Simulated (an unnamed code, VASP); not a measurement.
# WMoSe4: results and run times by method

The system is a crystal of composition WMoSe4. A run at the HSE06 level (6 atoms, 6×6×2 k mesh) finished in 5.1 min in the unnamed code, on 4 threads of an Intel Xeon at 2.5 GHz (Skylake/Cascade Lake).

Cell: 6 atoms, space group P-6m2, edges of 3.302, 3.302 and 13.122 Å, angles of 90°, 90° and 120°, 20.66 Å³ per atom. Single points with forces, stress and bands on a path, run with the unnamed code. Settings: no spin polarisation. Each run used 4 threads of an Intel Xeon at 2.5 GHz (Skylake/Cascade Lake).

| Method | Basis | k mesh | Gap (eV) | Pressure (GPa) | Largest force (eV/Å) | Wall time | Notes |
| --- | --- | --- | --- | --- | --- | --- | --- |
| PBE | PAW, 420 eV | 12×12×2 | 0.96 | 3.0 | 0.277 | 20 s |  |
| r²SCAN | PAW, 500 eV | 12×12×2 | 1.07 | 1.3 | 0.044 | 29 s | also fields on a grid |
| HSE06 | PAW, 420 eV | 6×6×2 | 1.45 | −1.4 | 0.351 | 5.1 min |  |
| PBE0 | PAW, 420 eV | 6×6×2 | 2.11 | −1.4 | 0.340 | 5.4 min |  |

No ratio to PBE is drawn for r²SCAN, HSE06 or PBE0, since the runs differ in settings.

Starting cell: 6 atoms, space group P-6m2, edges of 3.329, 3.329 and 13.572 Å, angles of 90°, 90° and 120°, 21.71 Å³ per atom. Relaxations of cell and atoms, computed with VASP 6.6.1. Settings: a 9×9×2 k mesh; no spin polarisation. Hardware for each run: 1 MPI rank on an AMD EPYC (Zen 5).

| Method | Basis | Relaxed volume (Å³/atom) | Gap (eV) |
| --- | --- | --- | --- |
| LDA | PAW (Mo_sv, Se, W_sv), 500 eV | 19.54 | 0.89 |
| r²SCAN+rVV10 | PAW (Mo_sv, Se, W_sv), 550 eV | 20.75 | 1.10 |

The HSE06 run was launched with `dft run input.yaml --threads 4 --pin off --max-ram 6451MiB --backend cpu --events-out ev --progress --plain --runs-dir out`.

Times are wall-clock times, each measured once on a host shared with other jobs, which makes it rough. The unnamed code was a development build of December 2026, and later builds may differ in speed. Gaps are read on the k mesh, which can miss the band edges. Results belong to these settings; their convergence is not shown here.
